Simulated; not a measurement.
# Al36N36HF at 4 levels of theory: results, times and hardware

The system is a slab of composition Al36N36HF. A run at the HSE06-D3(BJ) level (74 atoms, 1×1×1 k mesh) needed 2.9 min, on 8 threads of an Intel Xeon at 2.5 GHz (Skylake/Cascade Lake).

Cell: 74 atoms, edges of 9.336, 9.964 and 21.788 Å, angles of 90°. Single points, computed with an electronic-structure code. Settings: a 1×1×1 k mesh; no spin polarisation.
- LDA (plane waves to 420 eV with PAW; also forces): 18 s on 8 threads of an Intel Xeon at 2.5 GHz (Skylake/Cascade Lake); gap 1.55 eV, largest force 2.810 eV/Å
- PBE (plane waves to 420 eV with PAW; also forces): 21 s on 8 threads of an Intel Xeon at 2.5 GHz (Skylake/Cascade Lake); gap 1.54 eV, largest force 2.508 eV/Å
- r²SCAN (plane waves to 500 eV with PAW; also forces): 74 s on 8 threads of an Intel Xeon at 2.5 GHz (Skylake/Cascade Lake); gap 1.91 eV, largest force 2.898 eV/Å
- HSE06-D3(BJ) (plane waves to 420 eV with PAW): 2.9 min on 8 threads of an Intel Xeon at 2.5 GHz (Skylake/Cascade Lake); gap 2.61 eV
- HSE06-D3(BJ) (plane waves to 420 eV with PAW): 9.5 s on one NVIDIA H100 GPU and 4 threads of an AMD EPYC 7R13 (Zen 3); gap 2.61 eV

No ratio to PBE is drawn for r²SCAN, HSE06-D3(BJ) (CPU) or HSE06-D3(BJ) (GPU), since the runs differ in hardware or settings. From PBE to HSE06-D3(BJ) (CPU) the gap goes from 1.54 to 2.61 eV. The forces show that the atoms are well away from equilibrium.

The HSE06-D3(BJ) (CPU) run was launched with `dft run input.yaml --threads 8 --pin off --max-ram 15360MiB --backend cpu --events-out ev --progress --plain --runs-dir out`.

Times are wall-clock times, each measured once on a shared host, where other jobs can slow it. Other jobs may have used the GPU too. The program was a development build of December 2026, and later builds may differ in speed. Gaps lie between the cell's highest filled and lowest empty level on the k mesh. Results belong to these settings; their convergence is not shown here.
